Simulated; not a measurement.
CaCrF5: results and run times by method

The system is a crystal of composition CaCrF5. A run at the r²SCAN level (14 atoms, 4×4×3 k mesh) finished in 13 s, on 4 threads of an Intel Xeon Platinum 8375C (Ice Lake). Every run below took under five minutes.

Starting cell: 14 atoms, space group C2/c, edges of 5.533, 5.533 and 7.531 Å, angles of 110°, 110° and 71.4°, 14.16 Å³ per atom. Relaxation of cell and atoms, run with an electronic-structure code. Further output: populations. Settings: plane waves to 420 eV with PAW; a 6×6×4 k mesh; spin-polarised. PBE took 3.9 min on 4 threads of an Arm Neoverse V1. Result: relaxed volume 14.60 Å³/atom, gap 1.20 eV, net moment 6.00 μB.

Another cell: 14 atoms, space group C2/c, edges of 5.545, 5.545 and 7.533 Å, angles of 110.7°, 110.7° and 71.4°, 14.11 Å³ per atom. Single point with forces and stress, computed with an electronic-structure code. Settings: plane waves to 500 eV with PAW (an earlier set); a 4×4×3 k mesh; no spin polarisation. r²SCAN took 13 s on 4 threads of an Intel Xeon Platinum 8375C (Ice Lake). Result: no gap, pressure −0.8 GPa, largest force 0.133 eV/Å.

The r²SCAN run was launched with:
    dft run input.yaml --threads 4 --pin off --max-ram 10240MiB --backend cpu --events-out ev --progress --plain --runs-dir out

Times are wall-clock times, each measured once on a host shared with other jobs, which makes it rough. The program was a development build of December 2026, and later builds may differ in speed. With spin, its times can include a search for a lower state. Gaps are read on the k mesh, which can miss the band edges. Results belong to these settings; their convergence is not shown here.
